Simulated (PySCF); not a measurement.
# What CAM-B3LYP and PBE0 cost for C5H11As

C5H11As (SMILES C1CC[AsH]CC1) has 17 atoms, and is taken here as neutral and with spin multiplicity 1. An NMR calculation at the PBE0/pcSseg-1 level (181 basis functions) took 41 s in PySCF, on 1 thread of an Intel Xeon Platinum 8175M (Skylake).

Neighbour distances: C–As 1.98 Å, C–C 1.52 to 1.53 Å, As–H 1.53 Å, C–H 1.10 to 1.11 Å. TDDFT calculation with polarisability, computed with PySCF 2.14.0 (with in-house routines). Settings: def2-SVPD (226 functions); density fitting; continuum solvent, methanol. CAM-B3LYP (6 singlets) took 71 s on 1 thread of an Intel Xeon Platinum 8175M (Skylake). Result: lowest singlet excitation 6.37 eV, HOMO–LUMO gap 9.44 eV.

The geometry is the same as above. NMR calculation, run with PySCF 2.14.0 (with in-house routines). Settings: pcSseg-1 (181 functions); density fitting; continuum solvent, methanol. PBE0 took 41 s on 1 thread of an Intel Xeon Platinum 8175M (Skylake). Result: mean C shielding 157.7 ppm, mean H shielding 29.56 ppm, HOMO–LUMO gap 7.81 eV.

Each time is the wall time of a single run on a host shared with other jobs, which makes it rough. Results belong to these settings; their convergence is not shown here.
